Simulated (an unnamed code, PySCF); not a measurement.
# Timings for BNH2ClF: PBE, CCSD and more

BNH2ClF (SMILES NB(F)Cl) has 6 atoms, and is taken here as neutral and with spin multiplicity 1. A run at the CCSD/6-31G* level (64 basis functions) finished in 5.7 s in PySCF, on 1 thread of an Intel Xeon at 2.7 GHz.

Neighbour distances: B–Cl 1.77 Å, B–F 1.33 Å, B–N 1.39 Å, N–H 1.00 to 1.01 Å. The geometry need not be a minimum. Single points, computed with PySCF 2.14.0.

| Method | Basis | Energy (hartree) | Correlation energy (hartree) | HOMO–LUMO gap (eV) | Dipole (D) | Wall time | Hardware | Notes |
| --- | --- | --- | --- | --- | --- | --- | --- | --- |
| XLYP-D3(BJ) | 4-31G (44 functions) | −640.49693 | – | 7.17 | 3.20 | 3.3 s | 1 thread, Arm Neoverse V2 | density fitting with cc-pvtz-jkfit |
| HF | def2-SVP (70 functions) | −639.11500 | – | 16.57 | 2.98 | 5.7 s | 1 thread, Intel Xeon at 2.7 GHz | also forces |
| B3LYP | 6-31G* (68 functions) | −640.99384 | – | 9.25 | 3.02 | 22 s | 1 thread, Intel Xeon at 2.7 GHz | Cartesian functions; also forces |
| PBE0 | def2-SVP (70 functions) | −640.38061 | – | 9.79 | 2.95 | 17 s | 1 thread, Intel Xeon at 2.7 GHz | also forces |
| B2PLYP | def2-SVP (70 functions) | −640.41844 | – | – | – | 13 s | 1 thread, Intel Xeon at 2.7 GHz | 8 frozen orbitals |
| CCSD | 6-31G* (64 functions) | −639.93047 | −0.55896 | – | – | 5.7 s | 1 thread, Intel Xeon at 2.7 GHz | 8 frozen orbitals |

On like hardware and at like settings, PBE0/def2-SVP took about 3.1 times as long as HF/def2-SVP. No ratio to HF/def2-SVP is drawn for B3LYP/6-31G*, B2PLYP/def2-SVP or CCSD/6-31G*, since the runs differ in settings.

Neighbour distances at the start: B–Cl 1.86 Å, B–F 1.32 Å, B–N 1.55 Å, N–H 1.06 Å. Geometry optimisations, computed with the unnamed code.

| Method | Basis | Energy (hartree) | Dipole (D) |
| --- | --- | --- | --- |
| PBE-D4 | 6-31G* (68 functions) | −640.58758 | 3.07 |
| B3LYP | def2-SVPD (106 functions) | −640.76377 | 2.92 |

The CCSD/6-31G* run was launched with `OMP_NUM_THREADS=1 python input.py`.

Each time is the wall time of a single run on a host shared with other jobs, which makes it rough. Results belong to these settings; their convergence is not shown here.
